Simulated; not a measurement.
C3H3I at 11 levels of theory: results, times and hardware

C3H3I (SMILES IC1C=C1) has 7 atoms, and is taken here as neutral and with spin multiplicity 1. A run at the CCSD(T)/def2-TZVPP level (185 basis functions) took 97 s, on 2 threads of an Arm Neoverse V1.

Neighbour distances: C–I 2.18 Å, C–C 1.30 to 1.46 Å, C–H 1.08 Å. Single points, run with an electronic-structure code. Settings: core potential. Each run used 2 threads of an Arm Neoverse V1.

Method     Basis                       Energy (hartree)  Correlation energy (hartree)  HOMO–LUMO gap (eV)  Dipole (D)  Wall time  Notes
BLYP-D4    def2-TZVPP (185 functions)  −413.68578        –                             4.03                –           2.0 s
revPBE-D4  def2-TZVPP (185 functions)  −413.80918        –                             4.09                –           2.1 s
B97M-V     def2-TZVPP (185 functions)  −413.76772        –                             4.69                –           9.5 s
r²SCAN-D4  def2-TZVPP (185 functions)  −413.82413        –                             4.55                3.11        4.9 s      also forces
HSE06-D4   def2-TZVPP (185 functions)  −413.64532        –                             5.46                –           3.2 s
LC-ωPBE    def2-TZVPP (185 functions)  −413.72735        –                             11.22               –           2.8 s
PBE0-D4    def2-TZVPP (185 functions)  −413.65396        –                             6.24                –           3.0 s
PBE-QIDH   def2-TZVPP (185 functions)  −413.47385        –                             –                   –           6.0 s      7 frozen orbitals
MP2        def2-QZVPP (343 functions)  −413.13294        −1.17475                      –                   –           17 s       7 frozen orbitals
RPA@PBE    def2-TZVPP (185 functions)  −413.29220        −1.37630                      –                   –           6.0 s      7 frozen orbitals
CCSD(T)    def2-TZVPP (185 functions)  −412.94629        −0.99427                      –                   –           97 s       7 frozen orbitals

With matching settings and hardware, PBE-QIDH/def2-TZVPP took about 3.0 times as long as BLYP-D4/def2-TZVPP, RPA@PBE/def2-TZVPP about 3.0 times and CCSD(T)/def2-TZVPP about 48 times. No ratio to BLYP-D4/def2-TZVPP is drawn for r²SCAN-D4/def2-TZVPP or MP2/def2-QZVPP, since the runs differ in settings.

The CCSD(T)/def2-TZVPP run was launched with:
    dft run in.yaml --threads 2 --pin off --events-out ev --progress --plain --max-ram 4352MiB

Each time is the wall time of a single run on a host shared with other jobs, which makes it rough. The program was a development build of December 2026, and later builds may differ in speed. Unless noted, its times include a search for a lower state from other starts. Results belong to these settings; their convergence is not shown here.
